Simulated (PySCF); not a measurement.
# C4H5F2N at 2 levels of theory: results, times and hardware

C4H5F2N (SMILES CC(F)C(F)C#N) has 12 atoms, and is taken here as neutral and with spin multiplicity 1. An NMR calculation at the PBE0/pcSseg-1 level (144 basis functions) needed 19 s in PySCF, on 1 thread of an Arm Neoverse N1. Every run below took under a minute.

Neighbour distances: C–F 1.37 Å, C–N 1.15 Å, C–C 1.46 to 1.54 Å, C–H 1.09 to 1.10 Å. NMR calculation, run with PySCF 2.14.0 (with in-house routines). Settings: pcSseg-1 (144 functions); density fitting; continuum solvent, tetrahydrofuran. PBE0 took 19 s on 1 thread of an Arm Neoverse N1. Result: mean C shielding 104.1 ppm, mean H shielding 28.34 ppm, HOMO–LUMO gap 9.23 eV.

Another geometry was used too. Neighbour distances: C–F 1.38 Å, C–N 1.14 Å, C–C 1.45 to 1.54 Å, C–H 1.09 to 1.10 Å. NMR calculation, computed with PySCF 2.14.0 (with in-house routines). Settings: pcSseg-1 (144 functions); density fitting; continuum solvent, cyclohexane. KT2 took 17 s on 1 thread of an Arm Neoverse N1. Result: mean C shielding 108.1 ppm, mean H shielding 28.55 ppm, HOMO–LUMO gap 6.69 eV.

Each time is the wall time of a single run on a shared host, where other jobs can slow it. Results belong to these settings; their convergence is not shown here.
